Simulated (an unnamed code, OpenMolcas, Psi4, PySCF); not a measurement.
# C3H5N at 20 levels of theory: results, times and hardware

C3H5N (SMILES [C-]#[N+]CC) has 9 atoms, and is taken here as neutral and with spin multiplicity 1.

Neighbour distances: C–N 1.16 to 1.42 Å, C–C 1.52 Å, C–H 1.09 Å. Single points, run with the unnamed code.

| Method | Basis | Energy (hartree) | Correlation energy (hartree) | HOMO–LUMO gap (eV) | Wall time | Hardware | Notes |
| --- | --- | --- | --- | --- | --- | --- | --- |
| BLYP | cc-pVDZ (81 functions) | −171.95775 | – | 6.56 | 4.8 s | 1 thread, Arm Neoverse V1 |  |
| revPBE | cc-pVDZ (81 functions) | −171.98908 | – | 6.64 | 4.8 s | 1 thread, Arm Neoverse V1 |  |
| r²SCAN | cc-pVDZ (81 functions) | −171.93269 | – | 7.35 | 9.0 s | 1 thread, Arm Neoverse V1 |  |
| HF | cc-pVDZ (81 functions) | −170.94592 | – | 17.01 | 1.9 s | 1 thread, Arm Neoverse V1 |  |
| HSE06 | cc-pVDZ (81 functions) | −171.82004 | – | 8.56 | 5.7 s | 1 thread, Arm Neoverse V1 |  |
| PBE0 | cc-pVDZ (81 functions) | −171.82969 | – | 9.36 | 5.1 s | 1 thread, Arm Neoverse V1 |  |
| ωB97M-V | cc-pVDZ (81 functions) | −171.96116 | – | 13.87 | 46 s | 1 thread, Arm Neoverse V1 |  |
| PBE-QIDH | cc-pVDZ (81 functions) | −171.76386 | – | – | 7.5 s | 1 thread, Arm Neoverse V1 | 4 frozen orbitals |
| MP2 | cc-pVDZ (81 functions) | −171.49932 | −0.55340 | – | 2.2 s | 1 thread, Arm Neoverse V1 | 4 frozen orbitals |
| RPA@PBE | cc-pVDZ (81 functions) | −171.81092 | −0.89379 | – | 8.7 s | 1 thread, Arm Neoverse V1 | 4 frozen orbitals |
| CCSD(T) | cc-pVDZ (81 functions) | −171.55962 | −0.61370 | – | 14 s | 1 thread, Arm Neoverse V1 | 4 frozen orbitals |
| CCSDT | STO-3G (25 functions) | −169.09221 | −0.27767 | – | 0.98 s | 1 thread, Arm Neoverse V2 | 4 frozen orbitals |
| CCSDT(Q) | STO-3G (25 functions) | −169.09231 | −0.27777 | – | 1.6 s | 1 thread, Arm Neoverse V2 | 4 frozen orbitals |
| CCSDTQ | STO-3G (25 functions) | −169.09228 | −0.27773 | – | 82 s | 1 thread, Arm Neoverse V2 | 4 frozen orbitals |

On like hardware and at like settings, r²SCAN/cc-pVDZ took about 1.9 times as long as BLYP/cc-pVDZ, ωB97M-V/cc-pVDZ about 9.5 times and MP2/cc-pVDZ about 0.46 times. A ratio under one can come from fewer iterations or a quieter host. No ratio to BLYP/cc-pVDZ is drawn for some of the others, because of different hardware or settings or possibly different loads on the hosts. MP2/cc-pVDZ gives 90 % of the correlation energy of CCSD(T)/cc-pVDZ.

The geometry is the same as above. Single points, run with Psi4 1.11. Settings: cc-pVDZ (81 functions).

| Method | Energy (hartree) | Correlation energy (hartree) | HOMO–LUMO gap (eV) | Dipole (D) | Notes |
| --- | --- | --- | --- | --- | --- |
| PBE | −171.80796 | – | 6.57 | 3.96 |  |
| M06-L | −172.01795 | – | 7.35 | 3.97 | also forces |
| HF | −170.94592 | – | 17.01 | 3.66 | also forces |
| ωB97M-V | −171.96117 | – | 13.87 | 3.78 |  |
| B2PLYP | −171.85346 | – | – | – | 4 frozen orbitals; density fitting for correlation |
| MP2 | −171.49932 | −0.55340 | – | – | 4 frozen orbitals |
| MP3 | −171.52879 | −0.58288 | – | – | 4 frozen orbitals |
| CCSD | −171.53883 | −0.59292 | – | – | 4 frozen orbitals |

MP2 gives 93 % of the correlation energy of CCSD.

Another geometry was used too. Neighbour distances: C–N 1.17 to 1.42 Å, C–C 1.52 Å, C–H 1.10 Å. NMR calculations, computed with PySCF 2.14.0 (with in-house routines). Settings: pcSseg-2 (214 functions); density fitting. Hardware for each run: 1 thread of an Arm Neoverse V1.

| Method | Mean C shielding (ppm) | Mean H shielding (ppm) | HOMO–LUMO gap (eV) |
| --- | --- | --- | --- |
| PBE | 102.3 | 29.08 | 6.37 |
| B3LYP | 100.3 | 29.29 | 8.31 |

Neighbour distances: C–N 1.16 to 1.42 Å, C–C 1.52 Å, C–H 1.09 Å. Single points, run with OpenMolcas 26.06. Settings: cc-pVDZ (81 functions). Each run used 1 thread of an Arm Neoverse V2.

| Method | Energy (hartree) | Correlation energy (hartree) | HOMO–LUMO gap (eV) | Dipole (D) | Notes |
| --- | --- | --- | --- | --- | --- |
| PBE | −171.80796 | – | 6.57 | 3.96 | also forces |
| r²SCAN | −171.93268 | – | 7.35 | 3.98 | also forces |
| HF | −170.94592 | – | 17.01 | 3.66 | also forces |
| B3LYP | −172.04032 | – | 8.78 | 3.87 | also forces |
| B2PLYP | −171.85346 | – | – | – | 4 frozen orbitals |
| MP2 | −171.49932 | −0.55340 | – | – | 4 frozen orbitals |
| CCSD(T) | −171.55962 | −0.61370 | – | – | 4 frozen orbitals |

MP2 gives 90 % of the correlation energy of CCSD(T).

The CCSD(T)/cc-pVDZ (OpenMolcas) run was launched with `pymolcas mol.inp > mol.log`.

Each time is the wall time of a single run on a host shared with other jobs, which makes it rough. The unnamed code was a development build of December 2026, and later builds may differ in speed. Unless noted, its times include a search for a lower state from other starts. Results belong to these settings; their convergence is not shown here.
